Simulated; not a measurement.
# What r²SCAN and CCSD(T) cost for MoHOClF4

MoHOClF4 (SMILES [OH][Mo]([F])([F])([F])([F])[Cl]) has 8 atoms, and is taken here as neutral and with spin multiplicity 3, which need not be its ground state. A run at the CCSD(T)/def2-SVP level (124 basis functions) took 5.2 min, on 2 threads of an Arm Neoverse V1. Every run below took under ten minutes.

Neighbour distances: Mo–Cl 2.78 Å, Mo–F 1.81 to 1.95 Å, Mo–O 1.81 Å, O–H 0.97 Å. Single points, computed with an electronic-structure code. Settings: unrestricted; core potential. Hardware for each run: 2 threads of an Arm Neoverse V1.

| Method | Basis | Energy (hartree) | Correlation energy (hartree) | Wall time | Notes |
| --- | --- | --- | --- | --- | --- |
| MP2 | def2-TZVPP (267 functions) | −1002.50301 | −1.94753 | 99 s | 10 frozen orbitals |
| CCSD(T) | def2-SVP (124 functions) | −1001.22669 | −1.47028 | 5.2 min | 10 frozen orbitals |

No ratio is drawn from the two times, since the runs differ in settings.

Another geometry was used too. Neighbour distances: Mo–Cl 2.25 Å, Mo–F 1.83 to 1.86 Å, Mo–O 1.83 Å, O–H 0.96 Å. Single point, computed with an electronic-structure code. Settings: def2-SVP (124 functions); unrestricted; core potential. r²SCANh took 35 s on 4 threads of an Intel Xeon Platinum 8488C (Sapphire Rapids). Result: energy −1002.92892 hartree.

Another geometry was used too. Neighbour distances: Mo–Cl 2.59 Å, Mo–F 1.73 to 1.94 Å, Mo–O 1.70 Å, O–H 0.97 Å. Single point, computed with an electronic-structure code. Settings: def2-SVP (124 functions); unrestricted; no search from other starts; core potential. r²SCAN-D4 took 9.3 s on 2 threads of an Arm Neoverse V1. Result: energy −1003.00428 hartree.

The CCSD(T)/def2-SVP run was launched with `dft run input.yaml --threads 2 --pin off --max-ram 5220MiB --events-out events.jsonl --progress --plain --runs-dir runs`.

Each time is the wall time of a single run on a host shared with other jobs, which makes it rough. The program was a development build of December 2026, and later builds may differ in speed. Unless noted, its times include a search for a lower state from other starts. The results hold for the settings shown, and need not be converged.
